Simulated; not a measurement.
What PBE and MP2 cost for GeH3O3F

GeH3O3F (SMILES [OH][Ge]([OH])([OH])[F]) has 8 atoms, and is taken here as neutral and with spin multiplicity 1. A run at the MP2/def2-QZVPP level (407 basis functions) finished in 15 s, on 4 threads of an Arm Neoverse V1.

Neighbour distances: Ge–F 1.72 Å, Ge–O 1.74 to 1.75 Å, O–H 0.96 Å. Single points, run with an electronic-structure code. Each run used 4 threads of an Arm Neoverse V1.

Method      Basis                       Energy (hartree)  Correlation energy (hartree)  HOMO–LUMO gap (eV)  Dipole (D)  Wall time  Notes
LDA         def2-TZVPP                  −2399.20433       –                             6.01                –           1.0 s
BLYP-D4     def2-TZVPP                  −2404.63161       –                             5.94                –           1.4 s
B97M-V      def2-TZVPP                  −2404.11153       –                             6.86                –           6.0 s
r²SCAN-D4   def2-TZVPP                  −2404.45380       –                             6.97                1.83        3.5 s      also forces
HF          def2-TZVP (190 functions)   −2401.41989       –                             –                   –           5.0 s
HSE06-D4    def2-TZVPP                  −2404.00150       –                             8.11                –           2.6 s
PBE0-D4     def2-TZVPP                  −2404.01462       –                             8.89                –           2.3 s
r²SCAN0-D4  def2-TZVPP                  −2404.38500       –                             9.52                –           3.9 s
B2PLYP      def2-TZVPP                  −2404.05163       –                             –                   –           4.1 s      13 frozen orbitals
MP2         def2-QZVPP (407 functions)  −2403.05910       −1.56715                      –                   –           15 s       13 frozen orbitals
RPA@PBE     def2-TZVPP                  −2403.17155       −1.81928                      –                   –           3.8 s      13 frozen orbitals
CCSD(T)     def2-TZVPP                  −2402.69401       −1.26040                      –                   –           2.4 min    13 frozen orbitals

At the same numerical settings on the same kind of machine, B2PLYP/def2-TZVPP took about 4.1 times as long as LDA/def2-TZVPP, RPA@PBE/def2-TZVPP about 3.8 times and CCSD(T)/def2-TZVPP about 140 times. No ratio to LDA/def2-TZVPP is drawn for r²SCAN-D4/def2-TZVPP or MP2/def2-QZVPP, since the runs differ in settings.

Another geometry was used too. Neighbour distances: Ge–F 1.73 Å, Ge–O 1.74 Å, O–H 0.96 Å. Single points, run with an electronic-structure code. Settings: def2-TZVPP.

Method   Energy (hartree)  Dipole (D)  Wall time  Hardware                                            Notes
PBE-D4   −2403.96664       0.20        0.43 s     8 threads, AMD EPYC 9R45 (Zen 5)                    also forces
B2PLYP   −2404.05286       –           4.7 s      1 × NVIDIA H100 + 2 threads, AMD EPYC 7R13 (Zen 3)
MP2      −2402.65547       –           5.7 s      1 × NVIDIA H100 + 2 threads, AMD EPYC 7R13 (Zen 3)
CCSD(T)  −2402.69522       –           5.5 s      1 × NVIDIA H100 + 2 threads, AMD EPYC 7R13 (Zen 3)

No ratio to PBE-D4 is drawn for B2PLYP, MP2 or CCSD(T), since the runs differ in hardware and settings.

The MP2/def2-QZVPP run was launched with:
    dft run in.yaml --threads 4 --pin off --events-out ev --progress --plain --max-ram 10444MiB

Each time is the wall time of a single run on a shared host, where other jobs can slow it. Other jobs may have used the GPU too. The times of the program are those of a development build of December 2026. Unless noted, its times include a search for a lower state from other starts. The results hold for the settings shown, and need not be converged.
